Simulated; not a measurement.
# CNSi: results and run times by method

CNSi has 3 atoms, and is taken here as neutral and with spin multiplicity 2. A run at the CCSDT(Q)/cc-pVTZ level (94 basis functions) took 48 s, on one NVIDIA H100 GPU and 2 threads of an AMD EPYC 7R13 (Zen 3). Every run below took under a minute.

Neighbour distances: Si–N 1.71 Å, C–N 1.18 Å. Single points, computed with an electronic-structure code. Settings: unrestricted.

| Method | Basis | Energy (hartree) | Correlation energy (hartree) | Dipole (D) | Wall time | Hardware | Notes |
| --- | --- | --- | --- | --- | --- | --- | --- |
| BLYP | cc-pVTZ (94 functions) | −382.28308 | – | – | 8.0 s | 1 × NVIDIA H100 + 2 threads, AMD EPYC 7R13 (Zen 3) |  |
| PBE | cc-pVTZ (94 functions) | −382.03263 | – | – | 10 s | 1 × NVIDIA H100 + 2 threads, AMD EPYC 7R13 (Zen 3) |  |
| r²SCAN | cc-pVTZ (94 functions) | −382.20931 | – | 2.50 | 8.5 s | 1 × NVIDIA H100 + 2 threads, AMD EPYC 7R13 (Zen 3) | also forces |
| HF | cc-pVTZ (94 functions) | −381.23116 | – | – | 1.8 s | 1 thread, AMD EPYC 7R13 (Zen 3) |  |
| B3LYP | cc-pVTZ (94 functions) | −382.31478 | – | – | 12 s | 1 × NVIDIA H100 + 2 threads, AMD EPYC 7R13 (Zen 3) |  |
| PBE0 | cc-pVTZ (94 functions) | −382.05662 | – | 2.44 | 6.0 s | 1 × NVIDIA H100 + 2 threads, AMD EPYC 7R13 (Zen 3) | also forces |
| ωB97M-V | cc-pVTZ (94 functions) | −382.25583 | – | 2.46 | 14 s | 1 × NVIDIA H100 + 2 threads, AMD EPYC 7R13 (Zen 3) | also forces |
| B2PLYP | cc-pVTZ (94 functions) | −382.10643 | – | – | 7.0 s | 1 × NVIDIA H100 + 2 threads, AMD EPYC 7R13 (Zen 3) | 7 frozen orbitals |
| MP2 | cc-pVDZ (46 functions) | −381.51638 | −0.32435 | – | 0.84 s | 1 thread, Arm Neoverse V2 | no frozen orbitals |
| RPA@PBE | cc-pVTZ (94 functions) | −381.85068 | −0.65204 | – | 15 s | 1 × NVIDIA H100 + 2 threads, AMD EPYC 7R13 (Zen 3) | 7 frozen orbitals |
| CCSD(T) | cc-pVTZ (94 functions) | −381.66046 | −0.42929 | – | 16 s | 1 × NVIDIA H100 + 2 threads, AMD EPYC 7R13 (Zen 3) | 7 frozen orbitals; also forces |
| CCSD(T) | def2-QZVPP (184 functions) | −381.69567 | −0.45278 | – | 18 s | 4 threads, Intel Xeon Platinum 8259CL (Cascade Lake) | 7 frozen orbitals |
| CCSDT(Q) | cc-pVTZ (94 functions) | −381.66272 | −0.43155 | – | 48 s | 1 × NVIDIA H100 + 2 threads, AMD EPYC 7R13 (Zen 3) | 7 frozen orbitals |

No ratio to PBE/cc-pVTZ is drawn for the higher levels, because of different hardware or settings or searches for a lower state. CCSDT(Q)/cc-pVTZ lies 2.26 millihartree below CCSD(T)/cc-pVTZ.

The CCSDT(Q)/cc-pVTZ run was launched with `dft run in.yaml --threads 2 --pin off --events-out ev --progress --plain --max-ram 24576MiB --backend cuda --devices 0, --max-vram 18GiB`.

Times are wall-clock times, each measured once on a shared host, where other jobs can slow it. Other jobs may have used the GPU too. The times of the program are those of a development build of December 2026. Unless noted, its times include a search for a lower state from other starts. Results belong to these settings; their convergence is not shown here.
